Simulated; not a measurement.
# SnGeSe2 at 3 levels of theory: results, times and hardware

The system is a crystal of composition SnGeSe2. A relaxation of cell and atoms at the r²SCAN+rVV10 level (16 atoms, 4×4×2 k mesh) took 2.1 min, on 4 threads of an AMD EPYC 9R45 (Zen 5). Every run below took under five minutes.

Starting cell: 16 atoms, space group Cm, edges of 6.123, 6.123 and 11.419 Å, angles of 90°, 90° and 97.4°, 26.53 Å³ per atom. Relaxations of cell and atoms, run with an electronic-structure code. Settings: a 4×4×2 k mesh; no spin polarisation.

| Method | Basis | Relaxed volume (Å³/atom) | Gap (eV) | Wall time | Hardware |
| --- | --- | --- | --- | --- | --- |
| PBE | PAW, 420 eV | 26.66 | 0.94 | 3.2 min | 4 threads, AMD EPYC 7R43 (Zen 3) |
| PBEsol-D3(BJ) | PAW, 420 eV | 23.31 | 0.41 | 3.1 min | 4 threads, Arm Neoverse V2 |
| r²SCAN+rVV10 | PAW, 500 eV | 25.49 | 0.99 | 2.1 min | 4 threads, AMD EPYC 9R45 (Zen 5) |

No ratio to PBE is drawn for r²SCAN+rVV10, since the runs differ in hardware and settings.

The r²SCAN+rVV10 run was launched with `dft run input.yaml --threads 4 --pin off --max-ram 10240MiB --backend cpu --events-out ev --progress --plain --runs-dir out`.

Each time is the wall time of a single run on a shared host, where other jobs can slow it. The times of the program are those of a development build of December 2026. Gaps are read on the k mesh, which can miss the band edges. Results belong to these settings; their convergence is not shown here.
